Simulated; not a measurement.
The cost of calculations on Rb2Cl3

Rb2Cl3 has 5 atoms, and is taken here with a charge of −1 and with spin multiplicity 1. A run at the CCSD(T)/def2-TZVPPD level (233 basis functions) needed 5.6 min, on 4 threads of an Intel Xeon at 2.5 GHz, building on an earlier run. Every run below took under ten minutes.

Neighbour distances: Rb–Rb 3.56 Å, Rb–Cl 3.16 Å. Single points, computed with an electronic-structure code. Settings: no search from other starts. Each run used 4 threads of an Intel Xeon at 2.5 GHz.

Method        Basis                        Energy (hartree)  Correlation energy (hartree)  HOMO–LUMO gap (eV)  Wall time  Notes
PBE-D4        def2-TZVPD (204 functions)   −1428.60287       –                             3.42                14 s       core potential; started from an earlier run; also forces
r²SCAN-D4     def2-TZVPD (204 functions)   −1429.11506       –                             4.05                19 s       core potential; started from an earlier run
HF            STO-3G (71 functions)        −7179.33944       –                             13.83               3.3 s
CAM-B3LYP-D4  def2-TZVPD (204 functions)   −1429.18335       –                             6.43                21 s       core potential; started from an earlier run
PBE0-D4       def2-TZVPD (204 functions)   −1428.71630       –                             5.01                15 s       core potential; started from an earlier run
r²SCANh-D4    def2-TZVPD (204 functions)   −1429.10030       –                             4.56                25 s       core potential; started from an earlier run
PBE-QIDH      def2-TZVPD (204 functions)   −1428.33431       –                             –                   27 s       15 frozen orbitals; core potential; started from an earlier run
MP2           def2-TZVPD (204 functions)   −1427.21178       −0.74297                      –                   14 s       15 frozen orbitals; core potential; started from an earlier run
CCSD(T)       def2-TZVPPD (233 functions)  −1427.37221       −0.90311                      –                   5.6 min    15 frozen orbitals; core potential; started from an earlier run

No ratio to PBE-D4/def2-TZVPD is drawn for the higher levels, since the runs differ in settings.

The CCSD(T)/def2-TZVPPD run was launched with:
    dft run in.yaml --threads 4 --pin off --events-out ev --progress --plain --max-ram 4787MiB

Each time is the wall time of a single run on a shared host, where other jobs can slow it. The times of the program are those of a development build of December 2026. Results belong to these settings; their convergence is not shown here.
